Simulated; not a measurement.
# What PBE and CCSD(T) cost for InSiH2OF

InSiH2OF has 6 atoms, and is taken here as neutral and with spin multiplicity 1. A run at the CCSD(T)/def2-SVP level (82 basis functions) took 7.2 s, on 1 thread of an Arm Neoverse V2. Every run below took under a minute.

Neighbour distances: In–O 2.05 Å, Si–F 1.64 Å, Si–O 1.62 Å, Si–H 1.49 Å. Single points, run with an electronic-structure code. Settings: def2-SVP (82 functions); core potential. Each one ran with 1 thread of an Arm Neoverse V2.

| Method | Energy (hartree) | Correlation energy (hartree) | Wall time | Notes |
| --- | --- | --- | --- | --- |
| PBE | −655.48668 | – | 1.8 s |  |
| SVWN5 | −653.16657 | – | 0.96 s |  |
| r²SCAN | −655.77631 | – | 4.5 s |  |
| HF | −653.53361 | – | 0.88 s |  |
| CAM-B3LYP | −655.75112 | – | 2.9 s |  |
| PBE0-D4 | −655.51574 | – | 2.5 s |  |
| ωB97M-V | −655.69188 | – | 12 s |  |
| B2PLYP | −655.27805 | – | 3.9 s | 11 frozen orbitals |
| MP2 | −654.06385 | −0.53024 | 1.1 s | 11 frozen orbitals |
| RPA@PBE | −654.32195 | −0.84176 | 4.5 s | 11 frozen orbitals |
| CCSD(T) | −654.10349 | −0.56989 | 7.2 s | 11 frozen orbitals |

At the same numerical settings on the same kind of machine, B2PLYP took about 2.2 times as long as PBE, MP2 about 0.64 times and RPA@PBE about 2.5 times. A ratio under one can come from fewer iterations or a quieter host. No ratio to PBE is drawn for CCSD(T), since the runs differ in settings. MP2 gives 93 % of the correlation energy of CCSD(T).

The CCSD(T) run was launched with `dft run job.yaml --threads 1 --pin off --max-ram 3480MiB --events-out events.jsonl --progress --plain --runs-dir runs`.

Each time is the wall time of a single run on a host shared with other jobs, which makes it rough. The times of the program are those of a development build of December 2026. Unless noted, its times include a search for a lower state from other starts. Results belong to these settings; their convergence is not shown here.
